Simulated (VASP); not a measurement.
How long does r²SCAN take for CmAu?

The system is a crystal of composition CmAu. A run at the r²SCAN level (4 atoms, 10×10×5 k mesh) finished in 70 min in VASP, with 1 MPI rank on an AMD EPYC (Zen 5).

Cell: 4 atoms, space group Pm-3m, edges of 3.667, 5.186 and 7.334 Å, angles of 45°, 90° and 90°, 24.65 Å³ per atom. Single points with populations, run with VASP 6.6.1. Settings: plane waves to 500 eV with PAW (Au, Cm); a 10×10×5 k mesh; spin-polarised. Each one ran with 1 MPI rank on an AMD EPYC (Zen 5).

Method  Gap (eV)  Pressure (GPa)  Wall time
LDA     none      −7.9            30 min
PBE     none      −0.4            28 min

No cost ratio is given, because of possibly different states.

Another cell: 4 atoms, space group Pm-3m, edges of 3.646, 3.646 and 7.293 Å, angles of 90°, 24.24 Å³ per atom. Single point with populations, computed with VASP 6.6.1. Settings: plane waves to 800 eV with PAW (Au, Cm); a 10×10×5 k mesh; spin-polarised. r²SCAN took 70 min with 1 MPI rank on an AMD EPYC (Zen 5). Result: no gap, pressure −0.2 GPa.

The time of r²SCAN includes a first step with PBE, which took 25 min.

Each step of the r²SCAN run was launched with:
    mpirun -np 1 vasp_std > vasp.out

Each time is the wall time of a single run on a shared host, where other jobs can slow it. Some runs may not have reached the lowest state. Results belong to these settings; their convergence is not shown here.
